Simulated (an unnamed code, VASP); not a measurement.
# LiB25P25 at 2 levels of theory: results, times and hardware

The system is a slab of composition LiB25P25. A run at the HSE06 level (51 atoms, 1×1×1 k mesh) finished in 53 s in the unnamed code, on one NVIDIA GB300 GPU and 8 threads of an Arm Neoverse V2.

Cell: 51 atoms, edges of 16.000, 16.000 and 15.000 Å, angles of 90°, 90° and 120°. Single point with forces, populations and analysis of states, run with the unnamed code. Settings: plane waves to 420 eV with PAW; a 1×1×1 k mesh; spin-polarised. HSE06 took 53 s on one NVIDIA GB300 GPU and 8 threads of an Arm Neoverse V2. Result: largest force 0.039 eV/Å.

At one k point in this cell, the results of HSE06 may be off.

The cell is the same as above. Single point with forces, stress, populations and fields on a grid, run with VASP 6.6.1. Settings: plane waves to 650 eV with PAW (B, Li_sv, P); a 1×1×1 k mesh; spin-polarised; PBEsol on one NVIDIA H100 GPU and 4 MPI ranks on an AMD EPYC 7R13 (Zen 3). Result: largest force 0.117 eV/Å.

A busy host probably lengthened the run of PBEsol.

The HSE06 run was launched with `dft run in.yaml --threads 8 --pin off --max-ram 118750MiB --runs-dir r --events-out ev --progress --plain --backend cuda --devices 0,`.

Times are wall-clock times, each measured once on a host shared with other jobs, which makes it rough. Other jobs may have used the GPU too. The times of the unnamed code are those of a development build of December 2026. With spin, its times can include a search for a lower state. The results hold for the settings shown, and need not be converged.
